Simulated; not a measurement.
Timings for CH6N: PBE, MP2 and more

CH6N has 8 atoms, and is taken here as neutral and with spin multiplicity 2. A run at the MP2/def2-QZVPP level (294 basis functions) needed 7.0 s, on 2 threads of an Arm Neoverse V2. Every run below took under a minute.

Neighbour distances: N–H 1.01 Å, C–H 1.08 to 1.25 Å. No bond of normal length joins NH2 and CH4, which come within 1.40 Å. The geometry need not be a minimum. Single points, computed with an electronic-structure code. Settings: cc-pVDZ (58 functions).

Method          Energy (hartree)  Correlation energy (hartree)  Dipole (D)  Wall time  Hardware                                            Notes
PBE             −96.22007         –                             –           1.3 s      1 thread, AMD EPYC 7R13 (Zen 3)                     unrestricted
r²SCAN          −96.29591         –                             1.43        2.6 s      1 thread, AMD EPYC 7R13 (Zen 3)                     unrestricted; also forces
HF              −95.69277         –                             –           0.31 s     1 thread, AMD EPYC 7R13 (Zen 3)                     unrestricted
B3LYP           −96.35686         –                             –           1.5 s      1 thread, AMD EPYC 7R13 (Zen 3)                     unrestricted
r²SCANh         −96.29055         –                             –           2.0 s      1 thread, AMD EPYC 7R13 (Zen 3)                     unrestricted
ωB97M-V         −96.27598         –                             1.44        6.0 s      1 thread, AMD EPYC 7R13 (Zen 3)                     unrestricted; also forces
B2PLYP          −96.23334         –                             –           1.6 s      1 thread, AMD EPYC 7R13 (Zen 3)                     2 frozen orbitals; unrestricted
RPA@PBE         −96.25003         −0.58048                      –           1.6 s      1 thread, AMD EPYC 7R13 (Zen 3)                     2 frozen orbitals; unrestricted
SC-NEVPT2(3,3)  −96.02591         –                             –           1.2 s      1 thread, AMD EPYC 7R13 (Zen 3)                     frozen core; restricted open-shell
CCSD(T)         −96.07087         −0.37810                      –           11 s       1 thread, AMD EPYC 7R13 (Zen 3)                     2 frozen orbitals; unrestricted; also forces
CCSDT(Q)        −96.07246         −0.37968                      –           7.5 s      1 × NVIDIA H100 + 2 threads, AMD EPYC 7R13 (Zen 3)  2 frozen orbitals; unrestricted

No ratio to PBE is drawn for the higher levels, because of different hardware or settings or searches for a lower state. CCSDT(Q) lies 1.59 millihartree below CCSD(T).

Another geometry was used too. Neighbour distances: N–H 1.02 to 1.27 Å, C–H 1.09 to 1.31 Å. The geometry comes from a search for a transition state. Single points, run with an electronic-structure code. Settings: unrestricted. Each one ran with 2 threads of an Arm Neoverse V2.

Method  Basis                       Energy (hartree)  Correlation energy (hartree)  Wall time  Notes
PBE-D4  def2-TZVPP (146 functions)  −96.29018         –                             1.3 s
MP2     def2-QZVPP (294 functions)  −96.19331         −0.43628                      7.0 s      2 frozen orbitals

No ratio is drawn from the two times, since the runs differ in settings.

The MP2/def2-QZVPP run was launched with:
    dft run in.yaml --threads 2 --pin off --events-out ev --progress --plain --max-ram 4352MiB

Each time is the wall time of a single run on a shared host, where other jobs can slow it. Other jobs may have used the GPU too. The program was a development build of December 2026, and later builds may differ in speed. Unless noted, its times include a search for a lower state from other starts. Results belong to these settings; their convergence is not shown here.
